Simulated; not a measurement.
# Timings for C2H8InNO: PBE, CCSD(T) and more

C2H8InNO has 13 atoms, and is taken here with a charge of +1 and with spin multiplicity 2. A run at the CCSD(T)/def2-TZVPP level (286 basis functions) finished in 22 s, on one NVIDIA H100 GPU and 2 threads of an AMD EPYC 7R13 (Zen 3). Every run below took under a minute.

Neighbour distances include: In–O 1.99 Å, In–N 2.00 Å, C–N 1.44 Å, In–H 1.70 Å. Single points, computed with an electronic-structure code. Settings: unrestricted; core potential. Each one ran with one NVIDIA H100 GPU and 2 threads of an AMD EPYC 7R13 (Zen 3).

| Method | Basis | Energy (hartree) | Correlation energy (hartree) | Wall time | Notes |
| --- | --- | --- | --- | --- | --- |
| PBE-D4 | def2-TZVPP (286 functions) | −400.68685 | – | 5.5 s |  |
| r²SCAN-D4 | def2-TZVPP (286 functions) | −400.89462 | – | 6.5 s |  |
| B3LYP-D4 | def2-TZVPP (286 functions) | −401.02245 | – | 7.5 s |  |
| PBE0-D4 | def2-TZVPP (286 functions) | −400.69765 | – | 4.7 s |  |
| ωB97M-V | def2-TZVPP (286 functions) | −400.78344 | – | 7.0 s |  |
| B2PLYP | def2-TZVPP (286 functions) | −400.54922 | – | 7.0 s | 8 frozen orbitals |
| MP2 | def2-QZVPP (550 functions) | −400.05334 | −1.29078 | 4.9 s | 8 frozen orbitals |
| CCSD(T) | def2-TZVPP (286 functions) | −399.87609 | −1.12553 | 22 s | 8 frozen orbitals |

No ratio to PBE-D4/def2-TZVPP is drawn for the higher levels, because of different settings or searches for a lower state.

The CCSD(T)/def2-TZVPP run was launched with `dft run in.yaml --threads 2 --pin off --events-out ev --progress --plain --max-ram 31744MiB --backend cuda --devices 0, --max-vram 18GiB`.

Times are wall-clock times, each measured once on a shared host, where other jobs can slow it. Other jobs may have used the GPU too. The program was a development build of December 2026, and later builds may differ in speed. Unless noted, its times include a search for a lower state from other starts. Results belong to these settings; their convergence is not shown here.
